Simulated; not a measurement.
How long does CCSD(T) take for C3H5FOS2?

C3H5FOS2 (SMILES O=S1CC(S)C1F) has 12 atoms, and is taken here as neutral and with spin multiplicity 1. A run at the CCSD(T)/def2-SVP level (131 basis functions) needed 17 s, on 4 threads of an Arm Neoverse V1.

Neighbour distances include: S–O 1.49 Å, C–S 1.82 to 1.88 Å, C–F 1.35 Å, C–C 1.52 to 1.53 Å. Single points, run with an electronic-structure code. Each one ran with 4 threads of an Arm Neoverse V1.

Method   Basis                       Energy (hartree)  Correlation energy (hartree)  Wall time  Notes
MP2      def2-TZVPP (309 functions)  −1087.28514       −1.34614                      7.2 s      15 frozen orbitals
CCSD(T)  def2-SVP (131 functions)    −1086.42198       −1.14005                      17 s       15 frozen orbitals

No ratio is drawn from the two times, since the runs differ in settings.

Another geometry was used too. Neighbour distances include: S–O 1.45 Å, C–S 1.84 to 1.89 Å, C–F 1.36 Å, C–C 1.52 Å. Single point, computed with an electronic-structure code. Settings: def2-SVP (131 functions); no search from other starts. r²SCAN-D4 took 1.6 s on 4 threads of an Arm Neoverse V1. Result: energy −1088.02423 hartree.

The CCSD(T)/def2-SVP run was launched with:
    dft run input.yaml --threads 4 --pin off --max-ram 7830MiB --events-out events.jsonl --progress --plain --runs-dir runs

Each time is the wall time of a single run on a shared host, where other jobs can slow it. The times of the program are those of a development build of December 2026. Unless noted, its times include a search for a lower state from other starts. Results belong to these settings; their convergence is not shown here.
